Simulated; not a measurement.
The cost of calculations on Li3O

Li3O has 4 atoms, and is taken here as neutral and with spin multiplicity 2. A run at the PBE0-D4/def2-TZVP level (73 basis functions) needed 0.90 s, on 4 threads of an Arm Neoverse V1. Every run below took under ten seconds.

Neighbour distances: Li–O 1.70 Å, Li–Li 2.94 Å. Single points, computed with an electronic-structure code. Settings: def2-TZVP (73 functions); unrestricted. Each run used 4 threads of an Arm Neoverse V1.

Method     Energy (hartree)  Wall time  Notes
PBE-D4     −97.74998         0.55 s     no search from other starts; started from an earlier run
r²SCAN-D4  −97.84063         1.3 s      no search from other starts; started from an earlier run
PBE0-D4    −97.75131         0.90 s

No ratio to PBE-D4 is drawn for r²SCAN-D4 or PBE0-D4, because of different settings or a start from an earlier run.

The PBE0-D4 run was launched with:
    dft run in.yaml --threads 4 --pin off --events-out ev --progress --plain --max-ram 3916MiB

Times are wall-clock times, each measured once on a shared host, where other jobs can slow it. The times of the program are those of a development build of December 2026. Unless noted, its times include a search for a lower state from other starts. Results belong to these settings; their convergence is not shown here.
